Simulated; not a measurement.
# CH3NSSi at 2 levels of theory: results, times and hardware

CH3NSSi has 7 atoms, and is taken here as neutral and with spin multiplicity 1. A geometry optimisation at the B3LYP-D4/def2-SVP level (79 basis functions) needed 2.1 min, on 1 thread of an Intel Xeon Platinum 8259CL (Cascade Lake). Every run below took under five minutes.

Neighbour distances at the start include: Si–S 2.27 Å, C–S 1.72 Å, Si–N 1.74 Å, Si–C 2.31 Å. Geometry optimisation, run with an electronic-structure code. Settings: def2-SVP (79 functions). B3LYP-D4 took 2.1 min on 1 thread of an Intel Xeon Platinum 8259CL (Cascade Lake). Result: energy −782.06419 hartree, dipole 2.67 D.

Neighbour distances at the start include: Si–S 2.17 Å, C–S 1.80 Å, Si–N 1.76 Å, Si–C 2.22 Å. Geometry optimisation, run with an electronic-structure code. Settings: def2-SVP (79 functions). PBE-D4 took 24 s on 2 threads of an Arm Neoverse V2. Result: energy −781.57197 hartree, dipole 2.57 D.

The B3LYP-D4 run was launched with `dft run input.yaml --threads 1 --pin off --max-ram 2048MiB --backend cpu --events-out ev --progress --plain --runs-dir out`.

Each time is the wall time of a single run on a shared host, where other jobs can slow it. The program was a development build of December 2026, and later builds may differ in speed. Unless noted, its times include a search for a lower state from other starts. The results hold for the settings shown, and need not be converged.
